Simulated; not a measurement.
# TiSnO4 at 2 levels of theory: results, times and hardware

The system is a periodic cell of composition TiSnO4. A run at the HSE06 level (72 atoms, 1×1×1 k mesh) needed 8.9 min, on 7 threads of an Arm Neoverse V2.

Starting cell: 72 atoms, space group P1, edges of 9.360, 9.360 and 9.226 Å, angles of 90°, 11.23 Å³ per atom. Relaxation of the atoms and part of the cell, computed with an electronic-structure code. Further output: populations. Settings: plane waves to 420 eV with PAW; a 1×1×1 shifted k mesh; no spin polarisation. PBEsol took 3.7 min on 7 threads of an Arm Neoverse V2. Result: relaxed volume 11.31 Å³/atom, gap 2.63 eV.

A busy host probably lengthened the run of PBEsol.

Another cell: 72 atoms, space group P1, edges of 9.389, 9.409 and 9.220 Å, angles of 90°, 11.31 Å³ per atom. Single point with forces, populations and analysis of states, run with an electronic-structure code. Settings: plane waves to 420 eV with PAW; a 1×1×1 k mesh; no spin polarisation. HSE06 took 8.9 min on 7 threads of an Arm Neoverse V2. Result: gap 3.83 eV, largest force 0.351 eV/Å.

The HSE06 run was launched with `dft run in.yaml --threads 7 --pin off --max-ram 13300MiB --runs-dir r --events-out ev --progress --plain`.

Each time is the wall time of a single run on a host shared with other jobs, which makes it rough. The times of the program are those of a development build of December 2026. Gaps are read on the k mesh, which can miss the band edges. Results belong to these settings; their convergence is not shown here.
